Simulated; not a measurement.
# What r²SCAN and CCSD(T) cost for SnGeSiH2O

SnGeSiH2O has 6 atoms, and is taken here as neutral and with spin multiplicity 1. A run at the CCSD(T)/def2-SVP level (100 basis functions) needed 46 s, on 1 thread of an Arm Neoverse N1.

Neighbour distances include: Sn–Ge 2.62 Å, Sn–Si 2.57 Å, Ge–Si 2.48 Å, Ge–O 1.90 Å. Single points, run with an electronic-structure code. Settings: core potential. Each run used 1 thread of an Arm Neoverse N1.

| Method | Basis | Energy (hartree) | Correlation energy (hartree) | Wall time | Notes |
| --- | --- | --- | --- | --- | --- |
| MP2 | def2-TZVPP (199 functions) | −2654.63537 | −0.91601 | 27 s | 19 frozen orbitals |
| CCSD(T) | def2-SVP (100 functions) | −2653.88694 | −0.64791 | 46 s | 19 frozen orbitals |

No cost ratio is given, since the runs differ in settings.

Another geometry was used too. Neighbour distances include: Sn–Ge 2.78 Å, Sn–Si 2.54 Å, Ge–Si 2.84 Å, Ge–O 2.09 Å. Single point, computed with an electronic-structure code. Settings: def2-SVP (100 functions); no search from other starts; core potential. r²SCAN-D4 took 6.6 s on 1 thread of an Arm Neoverse N1. Result: energy −2656.81626 hartree, HOMO–LUMO gap 1.14 eV.

The CCSD(T)/def2-SVP run was launched with `dft run input.yaml --threads 1 --pin off --max-ram 2610MiB --events-out events.jsonl --progress --plain --runs-dir runs`.

Each time is the wall time of a single run on a shared host, where other jobs can slow it. The program was a development build of December 2026, and later builds may differ in speed. Unless noted, its times include a search for a lower state from other starts. The results hold for the settings shown, and need not be converged.
